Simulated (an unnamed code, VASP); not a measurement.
# The cost of calculations on LaPdH3

The system is a crystal of composition LaPdH3. A run at the r²SCAN+SOC level (5 atoms, 9×9×9 k mesh) finished in 13 min in VASP, with 1 MPI rank on an Intel Xeon Platinum 8488C (Sapphire Rapids).

Starting cell: 5 atoms, space group Pm-3m, edges of 3.855 Å, angles of 90°, 11.46 Å³ per atom. Relaxation of cell and atoms, run with the unnamed code. Further output: fields on a grid. Settings: plane waves to 420 eV with PAW; an 8×8×8 k mesh; no spin polarisation; PBE. Result: relaxed volume 11.41 Å³/atom, no gap.

Another cell: 5 atoms, space group Pm-3m, edges of 3.759 Å, angles of 90°, 10.62 Å³ per atom. Single point with populations and fields on a grid, computed with VASP 6.6.1. Settings: plane waves to 520 eV with PAW (H, La, Pd); a 9×9×9 k mesh; noncollinear spin. r²SCAN+SOC took 13 min with 1 MPI rank on an Intel Xeon Platinum 8488C (Sapphire Rapids). Result: pressure 7.5 GPa.

The time of r²SCAN+SOC includes a first step with PBE, which took 1.9 min.

Each step of the r²SCAN+SOC run was launched with `mpirun -np 1 vasp_ncl > vasp.out`.

Times are wall-clock times, each measured once on a shared host, where other jobs can slow it. The unnamed code was a development build of December 2026. Results belong to these settings; their convergence is not shown here.
